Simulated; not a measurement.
How long does HSE06 take for Ga32N31Br?

The system is a supercell of composition Ga32N31Br with a charge of +2 per cell. A run at the HSE06 level (64 atoms, 1×1×1 shifted k mesh) finished in 14 s, on one NVIDIA GB200 GPU and 8 threads of an Arm Neoverse V2. Every run below took under a minute.

Cell: 64 atoms, edges of 8.996 Å, angles of 90°, 11.38 Å³ per atom. Single point with forces, populations and analysis of states, computed with an electronic-structure code. Settings: plane waves to 420 eV with PAW; a 1×1×1 shifted k mesh; no spin polarisation; symmetry off. HSE06 took 14 s on one NVIDIA GB200 GPU and 8 threads of an Arm Neoverse V2. Result: gap 4.27 eV, largest force 0.092 eV/Å.

Starting cell: 64 atoms, edges of 8.996 Å, angles of 90°, 11.38 Å³ per atom. Its atoms' positions may differ from those above. Relaxation of the atoms, run with an electronic-structure code. Further output: populations. Settings: plane waves to 420 eV with PAW; a 1×1×1 shifted k mesh; no spin polarisation; symmetry off. PBEsol took 4.9 s on one NVIDIA GB200 GPU and 8 threads of an Arm Neoverse V2. Result: gap 2.95 eV.

The HSE06 run was launched with:
    dft run in.yaml --threads 8 --pin off --max-ram 118750MiB --runs-dir r --events-out ev --progress --plain --backend cuda --devices 0, --max-vram 170GiB

Each time is the wall time of a single run on a host shared with other jobs, which makes it rough. Other jobs may have used the GPU too. The times of the program are those of a development build of December 2026. Gaps lie between the cell's highest filled and lowest empty level on the k mesh. The 1×1×1 mesh is coarse, and a denser one would cost more. Results belong to these settings; their convergence is not shown here.
